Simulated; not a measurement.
# Al4Sb4 at 5 levels of theory: results, times and hardware

Al4Sb4 has 8 atoms, and is taken here as neutral and with spin multiplicity 1. A run at the CCSD(T)/def2-SVP level (176 basis functions) finished in 2.6 min, on 4 threads of an Arm Neoverse V1, building on an earlier run.

Neighbour distances: Sb–Sb 2.80 to 3.13 Å, Al–Sb 2.77 to 3.24 Å, Al–Al 2.53 to 2.63 Å. Single points, computed with an electronic-structure code. Settings: no search from other starts; core potential; started from an earlier run. Each run used 4 threads of an Arm Neoverse V1.

| Method | Basis | Energy (hartree) | Correlation energy (hartree) | HOMO–LUMO gap (eV) | Dipole (D) | Wall time | Notes |
| --- | --- | --- | --- | --- | --- | --- | --- |
| PBE-D4 | def2-TZVP (348 functions) | −1930.46836 | – | 1.38 | 0.51 | 13 s | also forces |
| r²SCAN-D4 | def2-TZVP (348 functions) | −1931.23586 | – | 1.51 | – | 26 s |  |
| PBE0-D4 | def2-TZVP (348 functions) | −1930.57224 | – | 2.54 | – | 36 s |  |
| r²SCANh-D4 | def2-TZVP (348 functions) | −1931.17657 | – | 1.95 | – | 41 s |  |
| CCSD(T) | def2-SVP (176 functions) | −1925.27503 | −0.81305 | – | – | 2.6 min | 36 frozen orbitals |

No ratio to PBE-D4/def2-TZVP is drawn for the higher levels, since the runs differ in settings.

The CCSD(T)/def2-SVP run was launched with `dft run in.yaml --threads 4 --pin off --events-out ev --progress --plain --max-ram 4787MiB`.

Each time is the wall time of a single run on a host shared with other jobs, which makes it rough. The times of the program are those of a development build of December 2026. Results belong to these settings; their convergence is not shown here.
